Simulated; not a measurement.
# VCrO4 at 3 levels of theory: results, times and hardware

The system is a crystal of composition VCrO4. A run at the r²SCAN+U level (12 atoms, 6×6×5 k mesh) finished in 5.7 min, on 4 threads of an Arm Neoverse V2. Every run below took under ten minutes.

Cell: 12 atoms, space group Cmcm, edges of 4.959, 4.959 and 5.977 Å, angles of 90°, 90° and 111.7°, 11.38 Å³ per atom. Single points with forces and stress, computed with an electronic-structure code. Settings: a 6×6×5 k mesh; spin-polarised.
- PBE (plane waves to 420 eV with PAW; also fields on a grid): 94 s on 4 threads of an Arm Neoverse N1; gap 1.54 eV, pressure 9.6 GPa, largest force 3.350 eV/Å, net moment 0.00 μB
- r²SCAN+U (plane waves to 500 eV with PAW; U = 6 eV on Cr, 6 eV on V; also bands on a path): 5.7 min on 4 threads of an Arm Neoverse V2; gap 3.00 eV, pressure 9.8 GPa, largest force 3.088 eV/Å, net moment 6.00 μB

No cost ratio is given, since the runs differ in hardware and settings. The forces show that the atoms are well away from equilibrium.

Starting cell: 12 atoms, space group Cmcm, edges of 4.965, 4.965 and 6.032 Å, angles of 90°, 90° and 112°, 11.49 Å³ per atom. Relaxation of cell and atoms, run with an electronic-structure code. Further output: populations. Settings: plane waves to 500 eV with PAW; a 4×4×4 k mesh; spin-polarised; started from an earlier run. r²SCAN took 5.1 min on 8 threads of an Intel Xeon at 2.5 GHz (Skylake/Cascade Lake). Result: relaxed volume 11.44 Å³/atom, gap 1.99 eV.

The r²SCAN+U run was launched with `dft run input.yaml --threads 4 --pin off --max-ram 11264MiB --backend cpu --events-out ev --progress --plain --runs-dir out`.

Times are wall-clock times, each measured once on a shared host, where other jobs can slow it. The times of the program are those of a development build of December 2026. With spin, its times can include a search for a lower state. Gaps are read on the k mesh, which can miss the band edges. Some runs may not have reached the lowest state. Results belong to these settings; their convergence is not shown here.
